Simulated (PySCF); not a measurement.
# The cost of calculations on GaBrClF

The system is GaBrClF in a periodic box. A run at the G₀W₀@PBE0 level (4 atoms, 1×1×1 k mesh) finished in 50 s in PySCF, on 2 threads of an Arm Neoverse V1, building on an earlier run. Every run below took under a minute.

Cell: 4 atoms, edges of 13.000, 11.000 and 12.000 Å, angles of 90°. Single points, computed with PySCF 2.14.0. Settings: Gaussian basis 6-31g* (all-electron); a 1×1×1 k mesh; no spin polarisation; integrals read from an earlier run. Each run used 2 threads of an Arm Neoverse V1.

| Method | Gap (eV) | Correlation energy (eV/atom) | Wall time | Notes |
| --- | --- | --- | --- | --- |
| RPA@PBE | – | −7.482 | 54 s | 24 frozen bands; time includes a second solve with a finite-size correction |
| G₀W₀@PBE0 | 11.21 | – | 50 s | 24 frozen bands |

No cost ratio is given, because of a start from an earlier run. The 11.21 eV of G₀W₀@PBE0 is a quasiparticle gap; its starting point has 7.06 eV.

The G₀W₀@PBE0 run was launched with `OMP_NUM_THREADS=2 python -u run.py > log`.

Each time is the wall time of a single run on a shared host, where other jobs can slow it. Gaps lie between the cell's highest filled and lowest empty level on the k mesh. The results hold for the settings shown, and need not be converged.
